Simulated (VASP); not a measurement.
# TaRh3N4: results and run times by method

The system is a crystal of composition TaRh3N4. A run at the r²SCAN level (16 atoms, 6×6×6 k mesh) needed 21 min in VASP, with 1 MPI rank on an AMD EPYC (Zen 5).

Cell: 16 atoms, space group Pm-3n, edges of 5.595 Å, angles of 90°, 10.95 Å³ per atom. Single points, run with VASP 6.6.1. Settings: a 6×6×6 k mesh; no spin polarisation. Hardware for each run: 1 MPI rank on an AMD EPYC (Zen 5).

| Method | Basis | Gap (eV) | Pressure (GPa) | Wall time | Notes |
| --- | --- | --- | --- | --- | --- |
| PBE | PAW (N, Rh_pv, Ta_pv), 600 eV | none | −0.2 | 6.7 min | also fields on a grid |
| r²SCAN | PAW (N, Rh_pv, Ta_pv), 660 eV | none | −3.9 | 21 min |  |

No ratio is drawn from the two times, since the runs differ in settings. The time of r²SCAN includes a first step with PBE, which took 6.2 min.

Each step of the r²SCAN run was launched with `mpirun -np 1 vasp_std > vasp.out`.

Times are wall-clock times, each measured once on a host shared with other jobs, which makes it rough. Results belong to these settings; their convergence is not shown here.
